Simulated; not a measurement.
# AlBSiNH6 at 2 levels of theory: results, times and hardware

AlBSiNH6 has 10 atoms, and is taken here with a charge of +1 and with spin multiplicity 1. A run at the r²SCAN-D4/def2-SVP level (94 basis functions) needed 0.80 s, on 2 threads of an Intel Xeon 6975P-C (Granite Rapids). Every run below took under ten seconds.

Neighbour distances include: Al–N 1.76 Å, B–Si 1.95 Å, Al–B 2.05 Å, Si–H 1.47 Å. Single points, run with an electronic-structure code. Each run used 2 threads of an Intel Xeon 6975P-C (Granite Rapids).
- r²SCAN-D4 (def2-SVP, 94 functions; no search from other starts): 0.80 s; energy −614.51816 hartree, HOMO–LUMO gap 2.80 eV
- HF (STO-3G, 34 functions): 0.10 s; energy −606.07413 hartree

No ratio is drawn from the two times, since the runs differ in settings.

The r²SCAN-D4/def2-SVP run was launched with `dft run input.yaml --threads 2 --pin off --max-ram 4350MiB --events-out events.jsonl --progress --plain --runs-dir runs`.

Each time is the wall time of a single run on a host shared with other jobs, which makes it rough. The times of the program are those of a development build of December 2026. Unless noted, its times include a search for a lower state from other starts. Results belong to these settings; their convergence is not shown here.
